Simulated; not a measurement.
HfAl47O72: results and run times by method

The system is a supercell of composition HfAl47O72 with a charge of −1 per cell. A run at the HSE06 level (120 atoms, 1×1×1 shifted k mesh) needed 24 s, on one NVIDIA GB200 GPU and 8 threads of an Arm Neoverse V2. Every run below took under a minute.

Cell: 120 atoms, edges of 9.548, 9.548 and 13.014 Å, angles of 90°, 90° and 120°, 8.56 Å³ per atom. Single points with forces, populations and analysis of states, computed with an electronic-structure code. Settings: a 1×1×1 shifted k mesh; no spin polarisation; symmetry off. Each one ran with one NVIDIA GB200 GPU and 8 threads of an Arm Neoverse V2.

Method  Basis        Gap (eV)  Largest force (eV/Å)  Wall time
r²SCAN  PAW, 500 eV  2.08      0.237                 4.0 s
HSE06   PAW, 420 eV  2.94      0.209                 24 s

No cost ratio is given, since the runs differ in settings.

The HSE06 run was launched with:
    dft run in.yaml --threads 8 --pin off --max-ram 118750MiB --runs-dir r --events-out ev --progress --plain --backend cuda --devices 0, --max-vram 170GiB

Times are wall-clock times, each measured once on a host shared with other jobs, which makes it rough. Other jobs may have used the GPU too. The times of the program are those of a development build of December 2026. Gaps lie between the cell's highest filled and lowest empty level on the k mesh. The 1×1×1 mesh is coarse, and a denser one would cost more. The results hold for the settings shown, and need not be converged.
